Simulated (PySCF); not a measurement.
What BP86 and CAM-B3LYP cost for EuCl2

EuCl2 has 3 atoms, and is taken here with a charge of +1 and with spin multiplicity 1. A run at the CAM-B3LYP level (69 basis functions) finished in 5.9 s in PySCF, on 2 threads of an AMD EPYC 7R43 (Zen 3), building on an earlier run.

Neighbour distances: Eu–Cl 2.41 Å. Single points with forces, computed with PySCF 2.14.0. Settings: Eu lcecp-1-SVP with ECP52, Cl def2-SVP (69 functions); density fitting; 6 f electrons in the core, outside the multiplicity; started from an earlier run. Hardware for each run: 2 threads of an AMD EPYC 7R43 (Zen 3).

Method     Energy (hartree)  HOMO–LUMO gap (eV)  Wall time
BP86       −955.47308        3.95                5.0 s
CAM-B3LYP  −955.31012        7.75                5.9 s

No ratio is drawn from the two times, because of a start from an earlier run.

The CAM-B3LYP run was launched with:
    OMP_NUM_THREADS=2 python run.py

Times are wall-clock times, each measured once on a shared host, where other jobs can slow it. Results belong to these settings; their convergence is not shown here.
